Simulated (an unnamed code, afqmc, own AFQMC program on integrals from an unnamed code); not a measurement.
# Timings for AlNH: PBE and more

AlNH has 3 atoms, and is taken here as neutral and with spin multiplicity 4, which need not be its ground state.

Neighbour distances: Al–N 1.91 Å, N–H 1.03 Å. The geometry need not be a minimum. Single points, run with the unnamed code.

| Method | Basis | Energy (hartree) | Correlation energy (hartree) | Wall time | Hardware | Notes |
| --- | --- | --- | --- | --- | --- | --- |
| PBE | cc-pVDZ (37 functions) | −297.41173 | – | 2.5 s | 1 thread, AMD EPYC 7R13 (Zen 3) | unrestricted |
| r²SCAN | cc-pVDZ (37 functions) | −297.56066 | – | 4.6 s | 1 thread, AMD EPYC 7R13 (Zen 3) | unrestricted |
| HF | cc-pVDZ (37 functions) | −296.83634 | – | 0.94 s | 1 thread, AMD EPYC 7R13 (Zen 3) | unrestricted |
| B3LYP | cc-pVDZ (37 functions) | −297.63269 | – | 2.5 s | 1 thread, AMD EPYC 7R13 (Zen 3) | unrestricted |
| HSE06 | cc-pVDZ (37 functions) | −297.42920 | – | 2.9 s | 1 thread, AMD EPYC 7R13 (Zen 3) | unrestricted |
| ωB97M-V | cc-pVDZ (37 functions) | −297.56891 | – | 5.5 s | 1 thread, AMD EPYC 7R13 (Zen 3) | unrestricted |
| B2PLYP | cc-pVDZ (37 functions) | −297.43946 | – | 2.2 s | 1 thread, AMD EPYC 7R13 (Zen 3) | 6 frozen orbitals; unrestricted |
| MP2 | 6-31G (24 functions) | −296.88265 | −0.10111 | 2.0 s | 1 thread, Intel Xeon at 2.5 GHz | no frozen orbitals; unrestricted |
| RPA@PBE | cc-pVDZ (37 functions) | −297.12952 | −0.31329 | 4.8 s | 1 thread, AMD EPYC 7R13 (Zen 3) | 6 frozen orbitals; unrestricted |
| MRCISD+Q(5,5) | 6-31G (24 functions) | −296.89862 | – | 1.5 s | 1 thread, AMD EPYC 7R13 (Zen 3) | frozen core; restricted open-shell |
| CCSD(T) | cc-pVDZ (37 functions) | −297.02552 | −0.18919 | 4.1 s | 1 thread, AMD EPYC 7R13 (Zen 3) | 6 frozen orbitals; unrestricted |
| CCSDT | 6-31G (24 functions) | −296.89937 | −0.12288 | 2.8 s | 1 thread, Arm Neoverse V2 | 6 frozen orbitals; restricted open-shell |
| CCSDT(Q) | cc-pVDZ (37 functions) | −297.02713 | −0.19079 | 14 s | 1 thread, AMD EPYC 7R13 (Zen 3) | 6 frozen orbitals; unrestricted |
| CCSDTQ | cc-pVDZ (37 functions) | −297.02707 | −0.19074 | 27 s | 1 × NVIDIA H100 + 2 threads, AMD EPYC 7R13 (Zen 3) | 6 frozen orbitals; unrestricted |
| full CI | 6-31G (24 functions) | −296.89972 | – | 4.5 s | 1 × NVIDIA H100 + 2 threads, AMD EPYC 7R13 (Zen 3) | 6 frozen orbitals; restricted open-shell |

No ratio to PBE/cc-pVDZ is drawn for the higher levels, because of different hardware or settings or searches for a lower state. CCSDTQ/cc-pVDZ lies 1.55 millihartree below CCSD(T)/cc-pVDZ. The T1 diagnostic reaches 0.047, so coupled cluster is less dependable here than usual.

Another geometry was used too. Neighbour distances: Al–N 1.74 Å, N–H 1.02 Å. Single points, run with the unnamed code. Settings: def2-QZVPP (157 functions); unrestricted. Each one ran with one NVIDIA H100 GPU and 2 threads of an AMD EPYC 7R13 (Zen 3).

| Method | Energy (hartree) | Correlation energy (hartree) | Wall time | Notes |
| --- | --- | --- | --- | --- |
| PBE | −297.44368 | – | 4.7 s |  |
| B97M-V | −297.56959 | – | 11 s |  |
| PBE0 | −297.46847 | – | 3.2 s |  |
| B2PLYP | −297.48757 | – | 6.0 s | 6 frozen orbitals |
| CCSD(T) | −297.11233 | −0.24092 | 15 s | 6 frozen orbitals |

No ratio to PBE is drawn for the higher levels, because of searches for a lower state.

The geometry is the same as just above. Single point, computed with afqmc (an in-house AFQMC program). Settings: cc-pVTZ (78 functions); unrestricted; 9 correlated electrons; integrals made beforehand. AFQMC/HF (phaseless, with the HF trial state; statistical error 0.88 millihartree) result: energy −297.08789 hartree.

The AFQMC/HF/cc-pVTZ run was launched with `afqmc ham --method phaseless --trial hf --walkers 1400 --populations 20 --least-time 40 --time-step 0.005 --steps-per-block 20 --equilibration-blocks 112 --max-blocks 4000 --target-error 0.0009000000000000001 --factor-cut 1e-05 --start spin_pure --seed 3788 --taylor-order 6`.

Times are wall-clock times, each measured once on a host shared with other jobs, which makes it rough. Other jobs may have used the GPU too. The unnamed code was a development build of December 2026, and later builds may differ in speed. Unless noted, its times include a search for a lower state from other starts. Results belong to these settings; their convergence is not shown here.
